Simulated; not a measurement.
# Timings for C4H4F: r²SCAN, CCSD(T) and more

C4H4F (SMILES C=C=C([CH2-])F) has 9 atoms, and is taken here with a charge of −1 and with spin multiplicity 1. A run at the CCSD(T)/def2-SVPD level (135 basis functions) finished in 36 s, on 2 threads of an Intel Xeon at 2.5 GHz (Skylake/Cascade Lake). Every run below took under a minute.

Neighbour distances: C–F 1.38 Å, C–C 1.34 to 1.42 Å, C–H 1.09 to 1.11 Å. Single points, run with an electronic-structure code. Each run used 2 threads of an Intel Xeon at 2.5 GHz (Skylake/Cascade Lake).

| Method | Basis | Energy (hartree) | Correlation energy (hartree) | Wall time | Notes |
| --- | --- | --- | --- | --- | --- |
| MP2 | def2-TZVPPD (256 functions) | −254.13928 | −0.90819 | 14 s | 5 frozen orbitals |
| CCSD(T) | def2-SVPD (135 functions) | −253.76723 | −0.82363 | 36 s | 5 frozen orbitals |

No cost ratio is given, since the runs differ in settings.

Another geometry was used too. Neighbour distances: C–F 1.41 Å, C–C 1.32 to 1.39 Å, C–H 1.08 to 1.11 Å. Single point, run with an electronic-structure code. Settings: def2-SVPD (135 functions); no search from other starts. r²SCAN-D4 took 2.7 s on 2 threads of an Intel Xeon at 2.5 GHz (Skylake/Cascade Lake). Result: energy −254.27542 hartree.

The CCSD(T)/def2-SVPD run was launched with `dft run input.yaml --threads 2 --pin off --max-ram 4350MiB --events-out events.jsonl --progress --plain --runs-dir runs`.

Times are wall-clock times, each measured once on a host shared with other jobs, which makes it rough. The times of the program are those of a development build of December 2026. Unless noted, its times include a search for a lower state from other starts. The results hold for the settings shown, and need not be converged.
